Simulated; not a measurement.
# How long does CCSD(T) take for C5H8F2?

C5H8F2 (SMILES FC1CCCC1F) has 15 atoms, and is taken here as neutral and with spin multiplicity 1. A run at the CCSD(T)/def2-SVP level (138 basis functions) finished in 21 s, on 4 threads of an Intel Xeon Platinum 8259CL (Cascade Lake). Every run below took under a minute.

Neighbour distances: C–F 1.39 Å, C–C 1.51 to 1.54 Å, C–H 1.09 Å. Single points, run with an electronic-structure code. Each run used 4 threads of an Intel Xeon Platinum 8259CL (Cascade Lake).

| Method | Basis | Energy (hartree) | Correlation energy (hartree) | HOMO–LUMO gap (eV) | Dipole (D) | Wall time | Notes |
| --- | --- | --- | --- | --- | --- | --- | --- |
| LDA | def2-TZVPP (329 functions) | −392.10520 | – | 7.68 | – | 2.9 s |  |
| revPBE-D4 | def2-TZVPP (329 functions) | −395.10253 | – | 7.76 | – | 4.3 s |  |
| B97M-V | def2-TZVPP (329 functions) | −395.13118 | – | 8.48 | – | 14 s |  |
| r²SCAN-D4 | def2-TZVPP (329 functions) | −394.99724 | – | 8.55 | 0.88 | 7.5 s | also forces |
| HSE06-D4 | def2-TZVPP (329 functions) | −394.75926 | – | 9.49 | – | 6.5 s |  |
| LC-ωPBE | def2-TZVPP (329 functions) | −394.97156 | – | 15.13 | – | 4.4 s |  |
| PBE0-D4 | def2-TZVPP (329 functions) | −394.77993 | – | 10.27 | – | 5.5 s |  |
| B2PLYP | def2-TZVPP (329 functions) | −394.90532 | – | – | – | 12 s | 7 frozen orbitals |
| MP2 | def2-TZVPP (329 functions) | −394.37238 | −1.33736 | – | – | 9.0 s | 7 frozen orbitals |
| RPA@PBE | def2-TZVPP (329 functions) | −395.08539 | −2.12432 | – | – | 11 s | 7 frozen orbitals |
| CCSD(T) | def2-SVP (138 functions) | −393.71737 | −1.14518 | – | – | 21 s | 7 frozen orbitals |

With matching settings and hardware, B2PLYP/def2-TZVPP took about 4.0 times as long as LDA/def2-TZVPP, MP2/def2-TZVPP about 3.2 times and RPA@PBE/def2-TZVPP about 3.7 times. No ratio to LDA/def2-TZVPP is drawn for r²SCAN-D4/def2-TZVPP or CCSD(T)/def2-SVP, since the runs differ in settings.

The CCSD(T)/def2-SVP run was launched with `dft run in.yaml --threads 4 --pin off --events-out ev --progress --plain --max-ram 11315MiB`.

Each time is the wall time of a single run on a shared host, where other jobs can slow it. The times of the program are those of a development build of December 2026. Unless noted, its times include a search for a lower state from other starts. The results hold for the settings shown, and need not be converged.
